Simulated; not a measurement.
# W17Se35Br: results and run times by method

The system is a supercell of composition W17Se35Br with a charge of −1 per cell. A run at the HSE06 level (53 atoms, 1×1×1 shifted k mesh) took 33 s, on one NVIDIA H100 GPU and 2 threads of an AMD EPYC 7R13 (Zen 3), building on an earlier run. Every run below took under a minute.

Cell: 53 atoms, edges of 9.750, 9.750 and 12.826 Å, angles of 90°, 90° and 120°, 19.92 Å³ per atom. Single points with forces, run with an electronic-structure code. Settings: a 1×1×1 shifted k mesh; no spin polarisation. Hardware for each run: one NVIDIA H100 GPU and 2 threads of an AMD EPYC 7R13 (Zen 3).

| Method | Basis | Gap (eV) | Largest force (eV/Å) | Wall time | Notes |
| --- | --- | --- | --- | --- | --- |
| LDA | PAW (an earlier set), 420 eV | 0.33 | 0.505 | 4.6 s |  |
| PBE | PAW (an earlier set), 550 eV | 0.34 | 0.009 | 3.1 s |  |
| r²SCAN | PAW (an earlier set), 500 eV | 0.40 | 0.430 | 3.8 s |  |
| HSE06 | PAW (an earlier set), 420 eV | – | 0.616 | 33 s | started from an earlier run; also populations and analysis of states |

No ratio to PBE is drawn for r²SCAN or HSE06, since the runs differ in settings. At one k point in this cell, the results of HSE06 may be off.

Times are wall-clock times, each measured once on a shared host, where other jobs can slow it. Other jobs may have used the GPU too. The times of the program are those of a development build of December 2026. Gaps lie between the cell's highest filled and lowest empty level on the k mesh. The 1×1×1 mesh is coarse, and a denser one would cost more. Results belong to these settings; their convergence is not shown here.
